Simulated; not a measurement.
# InAl2Sb3: results and run times by method

The system is a crystal of composition InAl2Sb3. A run at the HSE06 level (6 atoms, 6×6×6 k mesh) finished in 11 min, on 4 threads of an AMD EPYC 7R43 (Zen 3).

Cell: 6 atoms, space group I-4m2, edges of 9.972 Å, angles of 154.2°, 154.2° and 36.8°, 31.25 Å³ per atom. Single points with forces, stress and bands on a path, run with an electronic-structure code. Settings: no spin polarisation. Hardware for each run: 4 threads of an AMD EPYC 7R43 (Zen 3).
- PBE (plane waves to 420 eV with PAW; 8×8×8 mesh): 18 s; gap 0.75 eV, pressure 1.3 GPa, largest force 0.053 eV/Å
- r²SCAN (plane waves to 500 eV with PAW; 8×8×8 mesh; also fields on a grid): 26 s; gap 1.24 eV, pressure 0.0 GPa, largest force 0.001 eV/Å
- HSE06 (plane waves to 420 eV with PAW; 6×6×6 mesh): 11 min; gap 1.47 eV, pressure −0.2 GPa, largest force 0.017 eV/Å

No ratio to PBE is drawn for r²SCAN or HSE06, since the runs differ in settings.

Starting cell: 6 atoms, space group I-4m2, edges of 10.063 Å, angles of 154.2°, 154.2° and 36.8°, 32.10 Å³ per atom. Relaxation of cell and atoms, computed with an electronic-structure code. Settings: plane waves to 500 eV with PAW; an 8×8×8 k mesh; no spin polarisation. r²SCAN took 80 s on 4 threads of an AMD EPYC 7R43 (Zen 3). Result: relaxed volume 31.25 Å³/atom, gap 1.24 eV.

The HSE06 run was launched with `dft run input.yaml --threads 4 --pin off --max-ram 6451MiB --backend cpu --events-out ev --progress --plain --runs-dir out`.

Times are wall-clock times, each measured once on a host shared with other jobs, which makes it rough. The program was a development build of December 2026, and later builds may differ in speed. Gaps are read on the k mesh, which can miss the band edges. Results belong to these settings; their convergence is not shown here.
